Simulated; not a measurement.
# What r²SCANh and B3LYP cost for CClFNSi

CClFNSi (SMILES N#C[Si](F)Cl) has 5 atoms, and is taken here as neutral and with spin multiplicity 4, which need not be its ground state. A run at the B3LYP/def2-TZVPP level (177 basis functions) took 16 s, on 4 threads of an Arm Neoverse V1. Every run below took under a minute.

Neighbour distances: Si–Cl 2.02 Å, Si–F 1.58 Å, Si–C 1.84 Å, C–N 1.15 Å. Single points with forces, computed with an electronic-structure code. Settings: unrestricted. Each run used 4 threads of an Arm Neoverse V1.

| Method | Basis | Energy (hartree) | Dipole (D) | Wall time | Notes |
| --- | --- | --- | --- | --- | --- |
| B3LYP | def2-TZVPP (177 functions) | −944.29128 | 1.35 | 16 s | scalar-relativistic |
| r²SCANh-D3(BJ) | 6-31++G** (98 functions) | −942.04518 | 1.29 | 13 s |  |

No cost ratio is given, since the runs differ in settings.

The B3LYP/def2-TZVPP run was launched with `dft run in.yaml --threads 4 --pin off --events-out ev --progress --plain --max-ram 10444MiB`.

Times are wall-clock times, each measured once on a shared host, where other jobs can slow it. The times of the program are those of a development build of December 2026. Unless noted, its times include a search for a lower state from other starts. The results hold for the settings shown, and need not be converged.
